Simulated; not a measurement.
What PBE and RPA@PBE cost for C10H16CuN2O2

C10H16CuN2O2 has 31 atoms, and is taken here as neutral and with spin multiplicity 2. A run at the RPA@PBE/def2-TZVP level (575 basis functions) finished in 10 s, on one NVIDIA H100 GPU and 2 threads of an AMD EPYC 7R13 (Zen 3), building on an earlier run. Every run below took under a minute.

Neighbour distances include: Cu–O 1.97 Å, Cu–N 1.95 Å, C–O 1.28 Å, C–N 1.33 Å. Single points, run with an electronic-structure code. Settings: unrestricted; no search from other starts. Hardware for each run: one NVIDIA H100 GPU and 2 threads of an AMD EPYC 7R13 (Zen 3).

Method     Basis                      Energy (hartree)  Correlation energy (hartree)  Dipole (D)  Wall time  Notes
PBE-D4     def2-TZVP (575 functions)  −2290.49266       –                             3.28        8.0 s      density fitting; started from an earlier run; also forces
r²SCAN-D4  def2-TZVP (575 functions)  −2291.14808       –                             3.37        10 s       density fitting; started from an earlier run; also forces
HF         STO-3G (104 functions)     −2259.09146       –                             –           4.1 s
B3LYP-D4   def2-TZVP (575 functions)  −2291.60949       –                             –           7.0 s      density fitting; started from an earlier run
PBE0-D4    def2-TZVP (575 functions)  −2290.52014       –                             –           6.0 s      density fitting; started from an earlier run
B2PLYP     def2-SVPD (448 functions)  −2289.62180       –                             –           8.5 s      19 frozen orbitals; density fitting
MP2        def2-TZVP (575 functions)  −2288.73148       −2.82690                      –           9.0 s      23 frozen orbitals; started from an earlier run
RPA@PBE    def2-TZVP (575 functions)  −2290.13120       −4.50647                      –           10 s       23 frozen orbitals; started from an earlier run

No ratio to PBE-D4/def2-TZVP is drawn for the higher levels, because of different settings or a start from an earlier run. ⟨S²⟩ of the unrestricted determinant reaches 2.04, against 0.75 for a pure spin state.

The RPA@PBE/def2-TZVP run was launched with:
    dft run in.yaml --threads 2 --pin off --events-out ev --progress --plain --max-ram 32768MiB --backend cuda --devices 0, --max-vram 18GiB

Times are wall-clock times, each measured once on a shared host, where other jobs can slow it. Other jobs may have used the GPU too. The times of the program are those of a development build of December 2026. Results belong to these settings; their convergence is not shown here.
